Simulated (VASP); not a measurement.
# What PBE and r²SCAN cost for Be

The system is a crystal of composition Be. A relaxation of cell and atoms at the r²SCAN level (2 atoms, 8×8×8 k mesh) finished in 93 s in VASP, with 1 MPI rank on an AMD EPYC (Zen 5). Every run below took under five minutes.

Starting cell: 2 atoms, space group I4_1/amd, edges of 2.963 Å, angles of 97.4°, 97.4° and 137.8°, 8.15 Å³ per atom. Relaxations of cell and atoms, computed with VASP 6.6.1. Settings: plane waves to 600 eV with PAW (Be); an 8×8×8 k mesh; no spin polarisation.
- PBE: 31 s with 1 MPI rank on an Intel Xeon Platinum 8259CL (Cascade Lake); relaxed volume 9.38 Å³/atom, no gap
- PBEsol: 13 s with 1 MPI rank on an Intel Xeon (Emerald Rapids); relaxed volume 9.34 Å³/atom, no gap
- r²SCAN: 93 s with 1 MPI rank on an AMD EPYC (Zen 5); relaxed volume 9.38 Å³/atom, no gap

No ratio to PBE is drawn for r²SCAN, since the runs differ in hardware and settings. The time of r²SCAN includes a first step with PBE, which took 5.3 s.

Each step of the r²SCAN run was launched with `mpirun -np 1 vasp_std > vasp.out`.

Each time is the wall time of a single run on a shared host, where other jobs can slow it. The results hold for the settings shown, and need not be converged.
